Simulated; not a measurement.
# How long does r²SCAN take for TiTaSe4?

The system is a crystal of composition TiTaSe4. A run at the r²SCAN level (6 atoms, 3×5×3 k mesh) finished in 5.7 s, on 8 threads of an AMD EPYC 9R45 (Zen 5).

Cell: 6 atoms, space group P2/m, edges of 6.140, 3.538 and 6.387 Å, angles of 90°, 90.1° and 90°, 23.12 Å³ per atom. Single points with forces, stress and populations, run with an electronic-structure code. Settings: a 3×5×3 k mesh; spin-polarised.

| Method | Basis | Gap (eV) | Pressure (GPa) | Largest force (eV/Å) | Net moment (μB) | Wall time | Hardware | Notes |
| --- | --- | --- | --- | --- | --- | --- | --- | --- |
| PBE+U | PAW, 420 eV | none | 1.7 | 0.300 | 0.02 | 34 s | 4 threads, Arm Neoverse V1 | U = 2 eV on Ta; also fields on a grid |
| PBEsol+U | PAW, 420 eV | none | −1.0 | 0.170 | 0.00 | 4.5 s | 4 threads, Arm Neoverse V2 | U = 5 eV on Ta; total moment held |
| r²SCAN | PAW, 500 eV | none | 0.1 | 0.044 | 0.04 | 5.7 s | 8 threads, AMD EPYC 9R45 (Zen 5) | also fields on a grid |

No ratio to PBE+U is drawn for r²SCAN, since the runs differ in hardware and settings.

The r²SCAN run was launched with `dft run input.yaml --threads 8 --pin off --max-ram 12288MiB --backend cpu --events-out ev --progress --plain --runs-dir out`.

Each time is the wall time of a single run on a shared host, where other jobs can slow it. The program was a development build of December 2026, and later builds may differ in speed. With spin, its times can include a search for a lower state. Some runs may not have reached the lowest state. Results belong to these settings; their convergence is not shown here.
